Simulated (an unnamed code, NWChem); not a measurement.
# What PBE and B3LYP cost for B2SiH5F

B2SiH5F (SMILES B[SiH2]BF) has 9 atoms, and is taken here as neutral and with spin multiplicity 1. A run at the B3LYP/6-31G* level (74 basis functions) needed 26 s in NWChem, on 1 thread of an Intel Xeon 6975P-C (Granite Rapids).

Neighbour distances: B–Si 1.95 to 1.98 Å, B–F 1.32 Å, Si–H 1.48 Å, B–H 1.17 to 1.18 Å. Single points with forces, computed with NWChem 7.3.0. Hardware for each run: 1 thread of an Intel Xeon 6975P-C (Granite Rapids).

| Method | Basis | Energy (hartree) | HOMO–LUMO gap (eV) | Dipole (D) | Wall time | Notes |
| --- | --- | --- | --- | --- | --- | --- |
| PBE | 6-31G** | −441.65390 | – | – | 32 s |  |
| HF | 3-21G (50 functions) | −438.27867 | 11.96 | 0.91 | 2.2 s |  |
| B3LYP | 6-31G* (74 functions) | −442.03480 | 4.99 | 0.43 | 26 s | Cartesian functions |

No ratio to PBE/6-31G** is drawn for B3LYP/6-31G*, since the runs differ in settings.

Neighbour distances: B–Si 1.95 to 1.98 Å, B–F 1.32 Å, Si–H 1.48 Å, B–H 1.17 to 1.18 Å. Single point, computed with the unnamed code. Settings: def2-SVP (85 functions); no search from other starts; r²SCAN-D4. Result: energy −441.70199 hartree.

The B3LYP/6-31G* run was launched with `nwchem b2fh5si.nw > b2fh5si.out`.

Times are wall-clock times, each measured once on a host shared with other jobs, which makes it rough. The unnamed code was a development build of December 2026. Results belong to these settings; their convergence is not shown here.
